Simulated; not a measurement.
# How long does CAM-B3LYP take for GaBNH5?

GaBNH5 (SMILES B[NH][GaH2]) has 8 atoms, and is taken here as neutral and with spin multiplicity 3, which need not be its ground state. A run at the CAM-B3LYP-D4/def2-SVP level (85 basis functions) took 4.9 s, on 2 threads of an Arm Neoverse V1.

Neighbour distances include: Ga–N 1.85 Å, B–N 1.40 Å, Ga–H 1.56 Å, N–H 1.01 Å. Single point, computed with an electronic-structure code. Settings: def2-SVP (85 functions); unrestricted. CAM-B3LYP-D4 took 4.9 s on 2 threads of an Arm Neoverse V1. Result: energy −2007.04901 hartree.

Another geometry was used too. Neighbour distances include: Ga–N 1.86 Å, B–N 1.40 Å, Ga–H 1.56 to 1.57 Å, N–H 1.02 Å. Single point, run with an electronic-structure code. Settings: def2-SVP (85 functions); unrestricted; no search from other starts. r²SCAN-D4 took 6.6 s on 1 thread of an Arm Neoverse V1. Result: energy −2006.93556 hartree.

The CAM-B3LYP-D4 run was launched with `dft run in.yaml --threads 2 --pin off --events-out ev --progress --plain --max-ram 4352MiB`.

Times are wall-clock times, each measured once on a shared host, where other jobs can slow it. The program was a development build of December 2026, and later builds may differ in speed. Unless noted, its times include a search for a lower state from other starts. The results hold for the settings shown, and need not be converged.
